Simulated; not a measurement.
Si2Te4: results and run times by method

Si2Te4 has 6 atoms, and is taken here as neutral and with spin multiplicity 3, which need not be its ground state. A run at the PBE0-D4/def2-SVP level (140 basis functions) took 10 s, on 4 threads of an Intel Xeon Platinum 8175M (Skylake). Every run below took under a minute.

Neighbour distances: Te–Te 2.79 Å, Si–Te 2.59 to 2.63 Å. Single points, computed with an electronic-structure code. Settings: def2-SVP (140 functions); unrestricted; no search from other starts; core potential. Each one ran with 4 threads of an Intel Xeon Platinum 8175M (Skylake).

Method   Energy (hartree)  Wall time  Notes
PBE-D4   −1650.70903       5.5 s      started from an earlier run
PBE0-D4  −1650.81115       10 s
ωB97X-V  −1650.78564       20 s       started from an earlier run

No ratio to PBE-D4 is drawn for PBE0-D4 or ωB97X-V, because of different settings or a start from an earlier run.

The PBE0-D4 run was launched with:
    dft run in.yaml --threads 4 --pin off --events-out ev --progress --plain --max-ram 4787MiB

Each time is the wall time of a single run on a shared host, where other jobs can slow it. The program was a development build of December 2026, and later builds may differ in speed. Results belong to these settings; their convergence is not shown here.
